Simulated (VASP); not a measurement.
# What PBE and r²SCAN0 cost for Ra

The system is a crystal of composition Ra. A run at the r²SCAN0 level (1 atom, 5×5×5 k mesh) finished in 31 min in VASP, with 1 MPI rank on an Intel Xeon Platinum 8559C (Emerald Rapids).

Cell: 1 atom, space group Im-3m, edges of 4.458 Å, angles of 109.5°, 68.22 Å³ per atom. Single points, computed with VASP 6.6.1. Settings: no spin polarisation.

| Method | Basis | k mesh | Gap (eV) | Pressure (GPa) | Wall time | Hardware | Notes |
| --- | --- | --- | --- | --- | --- | --- | --- |
| PBE | PAW (Ra_sv), 500 eV | 4×4×4 | none | 0.4 | 8.0 s | 1 MPI rank, Intel Xeon Platinum 8488C (Sapphire Rapids) | also fields on a grid |
| r²SCAN | PAW (Ra_sv), 550 eV | 5×5×5 | none | 0.3 | 32 s | 1 MPI rank, AMD EPYC 7R13 (Zen 3) |  |
| r²SCAN0 | PAW (Ra_sv), 440 eV | 5×5×5 | none | 0.5 | 31 min | 1 MPI rank, Intel Xeon Platinum 8559C (Emerald Rapids) |  |

No ratio to PBE is drawn for r²SCAN or r²SCAN0, since the runs differ in hardware and settings. The times of r²SCAN and r²SCAN0 include a first step with PBE, which took 7.2 s and 4.8 s.

Each step of the r²SCAN0 run was launched with `mpirun -np 1 vasp_std > vasp.out`.

Each time is the wall time of a single run on a host shared with other jobs, which makes it rough. The results hold for the settings shown, and need not be converged.
